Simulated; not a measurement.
# How long does CCSD(T) take for C2HGeO?

C2HGeO (SMILES O[C+]=[C]=[Ge]) has 5 atoms, and is taken here with a charge of +1 and with spin multiplicity 1. A run at the CCSD(T)/def2-TZVPP level (155 basis functions) needed 52 s, on 1 thread of an Arm Neoverse V2. Every run below took under a minute.

Neighbour distances: Ge–C 1.83 Å, C–O 1.25 Å, C–C 1.24 Å, O–H 0.98 Å. Single points, run with an electronic-structure code. Hardware for each run: 1 thread of an Arm Neoverse V2.

| Method | Basis | Energy (hartree) | Correlation energy (hartree) | HOMO–LUMO gap (eV) | Wall time | Notes |
| --- | --- | --- | --- | --- | --- | --- |
| PBE0 | def2-TZVPD (177 functions) | −2228.29805 | – | 4.80 | 6.3 s | also forces |
| CCSD(T) | def2-TZVPP (155 functions) | −2227.03366 | −0.76442 | – | 52 s | 12 frozen orbitals |

No cost ratio is given, since the runs differ in settings.

Another geometry was used too. Neighbour distances: Ge–C 1.86 Å, C–O 1.23 Å, C–C 1.24 Å, O–H 0.97 Å. Single point, computed with an electronic-structure code. Settings: def2-SVP (79 functions); no search from other starts. r²SCAN-D4 took 1.6 s on 1 thread of an Arm Neoverse V2. Result: energy −2228.20584 hartree.

The CCSD(T)/def2-TZVPP run was launched with `dft run input.yaml --threads 1 --pin off --max-ram 2610MiB --events-out events.jsonl --progress --plain --runs-dir runs`.

Each time is the wall time of a single run on a host shared with other jobs, which makes it rough. The times of the program are those of a development build of December 2026. Unless noted, its times include a search for a lower state from other starts. Results belong to these settings; their convergence is not shown here.
